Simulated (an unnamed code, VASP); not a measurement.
# ScTlTe2: results and run times by method

The system is a crystal of composition ScTlTe2. A relaxation of cell and atoms at the r²SCAN+rVV10 level (8 atoms, 6×6×2 k mesh) finished in 2.0 h in VASP, with 1 MPI rank on an Intel Xeon.

Starting cell: 8 atoms, space group P6_3/mmc, edges of 4.076, 4.076 and 16.656 Å, angles of 90°, 90° and 120°, 29.95 Å³ per atom. Relaxation of cell and atoms, computed with VASP 6.6.1. Settings: plane waves to 550 eV with PAW (Sc_sv, Te, Tl_d); a 6×6×2 k mesh; no spin polarisation. r²SCAN+rVV10 took 2.0 h with 1 MPI rank on an Intel Xeon. Result: relaxed volume 31.17 Å³/atom, no gap.

The time of r²SCAN+rVV10 includes a first relaxation with PBE, which took 20 min.

Starting cell: 8 atoms, space group P1, edges of 4.013, 4.110 and 16.694 Å, angles of 90.9°, 89.8° and 120.7°, 29.60 Å³ per atom. Relaxation of cell and atoms, computed with the unnamed code. Settings: plane waves to 420 eV with PAW; a 6×6×2 k mesh; no spin polarisation; PBEsol. Result: relaxed volume 29.91 Å³/atom, no gap.

Each step of the r²SCAN+rVV10 run was launched with `mpirun -np 1 vasp_std > vasp.out`.

Each time is the wall time of a single run on a shared host, where other jobs can slow it. The unnamed code was a development build of December 2026. Results belong to these settings; their convergence is not shown here.
